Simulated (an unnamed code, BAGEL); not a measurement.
C8H9F5O2: results and run times by method

C8H9F5O2 has 24 atoms, and is taken here with a charge of +1 and with spin multiplicity 2. A run at the PBE0/def2-SVPD level (393 basis functions) finished in 33 s in the unnamed code, on 8 threads of an Intel Xeon 6975P-C (Granite Rapids).

Neighbour distances: C–F 1.34 to 1.36 Å, C–O 1.21 to 1.45 Å, C–C 1.35 to 1.56 Å, C–H 1.10 to 1.11 Å. Single point, run with the unnamed code. Settings: def2-SVPD (393 functions); unrestricted. PBE0 took 33 s on 8 threads of an Intel Xeon 6975P-C (Granite Rapids). Result: energy −957.91821 hartree.

Another geometry was used too. Neighbour distances: C–F 1.33 to 1.35 Å, C–O 1.19 to 1.44 Å, C–C 1.32 to 1.56 Å, C–H 1.07 to 1.09 Å. Single point, computed with BAGEL 1.2.2. Settings: 3-21G (153 functions); unrestricted; density fitting with svp-jkfit. HF took 85 s on 1 thread of an Intel Xeon Platinum 8259CL (Cascade Lake). Result: energy −949.54493 hartree.

The PBE0/def2-SVPD run was launched with:
    dft run input.yaml --threads 8 --pin off --max-ram 13920MiB --events-out events.jsonl --progress --plain --runs-dir runs

Each time is the wall time of a single run on a host shared with other jobs, which makes it rough. The unnamed code was a development build of December 2026, and later builds may differ in speed. Unless noted, its times include a search for a lower state from other starts. The results hold for the settings shown, and need not be converged.
